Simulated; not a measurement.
# What PBE and MP2 cost for C16H24F6MnN2O4

C16H24F6MnN2O4 has 53 atoms, and is taken here as neutral and with spin multiplicity 2. A run at the MP2/def2-SVP level (543 basis functions) took 22 s, on one NVIDIA H100 GPU and 4 threads of an AMD EPYC 7R13 (Zen 3), building on an earlier run. Every run below took under a minute.

Neighbour distances include: Mn–O 1.89 to 1.90 Å, Mn–N 2.14 to 2.15 Å, C–F 1.35 to 1.37 Å, C–O 1.29 to 1.30 Å. Single points, run with an electronic-structure code. Settings: unrestricted; no search from other starts; started from an earlier run. Each run used one NVIDIA H100 GPU and 4 threads of an AMD EPYC 7R13 (Zen 3).
- PBE-D4 (def2-TZVP, 1057 functions; density fitting): 11 s; energy −2783.45740 hartree
- r²SCAN-D4 (def2-TZVP, 1057 functions; density fitting): 13 s; energy −2784.63534 hartree
- HF (def2-TZVP, 1057 functions; density fitting): 27 s; energy −2775.27403 hartree
- CAM-B3LYP-D4 (def2-TZVP, 1057 functions; density fitting): 31 s; energy −2784.89789 hartree
- PBE0-D4 (def2-TZVP, 1057 functions; density fitting): 19 s; energy −2783.47131 hartree
- MP2 (def2-SVP, 543 functions; 33 frozen orbitals): 22 s; energy −2777.94855 hartree, correlation energy −4.70270 hartree

No ratio to PBE-D4/def2-TZVP is drawn for the higher levels, because of different settings or a start from an earlier run. ⟨S²⟩ of the unrestricted determinant reaches 1.16, against 0.75 for a pure spin state.

The MP2/def2-SVP run was launched with `dft run in.yaml --threads 4 --pin off --events-out ev --progress --plain --max-ram 46080MiB --backend cuda --devices 0, --max-vram 37GiB`.

Times are wall-clock times, each measured once on a host shared with other jobs, which makes it rough. Other jobs may have used the GPU too. The times of the program are those of a development build of December 2026. The results hold for the settings shown, and need not be converged.
